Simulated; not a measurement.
BSiNH7O2F at 2 levels of theory: results, times and hardware

BSiNH7O2F has 13 atoms, and is taken here as neutral and with spin multiplicity 1. A geometry optimisation at the PBE0/def2-SVP level (123 basis functions) needed 47 s, on 4 threads of an Arm Neoverse V1. Every run below took under a minute.

Neighbour distances at the start include: Si–N 1.74 Å, B–F 1.34 Å, B–O 1.35 Å, Si–H 1.49 to 1.50 Å. No bond of normal length joins BH2O2F and SiNH5, which come within 2.12 Å. Geometry optimisation, computed with an electronic-structure code. Settings: def2-SVP (123 functions). PBE0 took 47 s on 4 threads of an Arm Neoverse V1. Result: energy −622.96050 hartree, dipole 2.43 D.

Neighbour distances at the start include: Si–N 1.74 Å, B–F 1.35 Å, B–O 1.36 to 1.40 Å, Si–H 1.51 Å. No bond of normal length joins BH2O2F and SiNH5, which come within 2.21 Å. Geometry optimisation, computed with an electronic-structure code. Settings: def2-SVP (123 functions). PBE-D4 took 38 s on 4 threads of an Arm Neoverse V2. Result: energy −622.92381 hartree, dipole 2.71 D.

The PBE0 run was launched with:
    dft run input.yaml --threads 4 --pin off --max-ram 5120MiB --backend cpu --events-out ev --progress --plain --runs-dir out

Times are wall-clock times, each measured once on a host shared with other jobs, which makes it rough. The times of the program are those of a development build of December 2026. Unless noted, its times include a search for a lower state from other starts. The results hold for the settings shown, and need not be converged.
